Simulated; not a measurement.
# C3H3FSe: results and run times by method

C3H3FSe (SMILES FC=CC=[Se]) has 8 atoms, and is taken here as neutral and with spin multiplicity 1. A run at the CCSD(T)/def2-SVP level (103 basis functions) needed 23 s, on 2 threads of an Intel Xeon at 2.5 GHz (Skylake/Cascade Lake). Every run below took under a minute.

Neighbour distances: C–Se 1.78 Å, C–F 1.33 Å, C–C 1.35 to 1.43 Å, C–H 1.09 to 1.10 Å. Single points, run with an electronic-structure code. Each one ran with 2 threads of an Intel Xeon at 2.5 GHz (Skylake/Cascade Lake).

| Method | Basis | Energy (hartree) | Correlation energy (hartree) | Wall time | Notes |
| --- | --- | --- | --- | --- | --- |
| MP2 | def2-TZVPP (214 functions) | −2615.65061 | −0.98931 | 16 s | 13 frozen orbitals |
| CCSD(T) | def2-SVP (103 functions) | −2614.97315 | −0.86446 | 23 s | 13 frozen orbitals |

No ratio is drawn from the two times, since the runs differ in settings.

Another geometry was used too. Neighbour distances: C–Se 1.77 Å, C–F 1.33 Å, C–C 1.34 to 1.43 Å, C–H 1.08 to 1.09 Å. Single point, run with an electronic-structure code. Settings: def2-SVP (103 functions); no search from other starts. r²SCAN-D4 took 3.3 s on 2 threads of an Intel Xeon at 2.5 GHz (Skylake/Cascade Lake). Result: energy −2616.88760 hartree.

The CCSD(T)/def2-SVP run was launched with `dft run input.yaml --threads 2 --pin off --max-ram 4350MiB --events-out events.jsonl --progress --plain --runs-dir runs`.

Times are wall-clock times, each measured once on a host shared with other jobs, which makes it rough. The times of the program are those of a development build of December 2026. Unless noted, its times include a search for a lower state from other starts. The results hold for the settings shown, and need not be converged.
